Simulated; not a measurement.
# LiLuHg2 at 2 levels of theory: results, times and hardware

The system is a crystal of composition LiLuHg2. A relaxation of cell and atoms at the r²SCAN level (4 atoms, 12×12×12 k mesh) needed 2.2 min, on 1 thread of an Arm Neoverse V1. Every run below took under five minutes.

Starting cell: 4 atoms, space group Fm-3m, edges of 4.904 Å, angles of 60°, 20.84 Å³ per atom. Relaxations of cell and atoms, computed with an electronic-structure code. Settings: a 12×12×12 k mesh; no spin polarisation.

| Method | Basis | Relaxed volume (Å³/atom) | Gap (eV) | Wall time | Hardware |
| --- | --- | --- | --- | --- | --- |
| PBE | PAW, 420 eV | 21.64 | none | 87 s | 1 thread, Arm Neoverse V2 |
| r²SCAN | PAW, 500 eV | 20.94 | none | 2.2 min | 1 thread, Arm Neoverse V1 |

No ratio is drawn from the two times, since the runs differ in hardware and settings.

The r²SCAN run was launched with `dft run input.yaml --threads 1 --pin off --max-ram 2560MiB --backend cpu --events-out ev --progress --plain --runs-dir out`.

Times are wall-clock times, each measured once on a host shared with other jobs, which makes it rough. The times of the program are those of a development build of December 2026. Results belong to these settings; their convergence is not shown here.
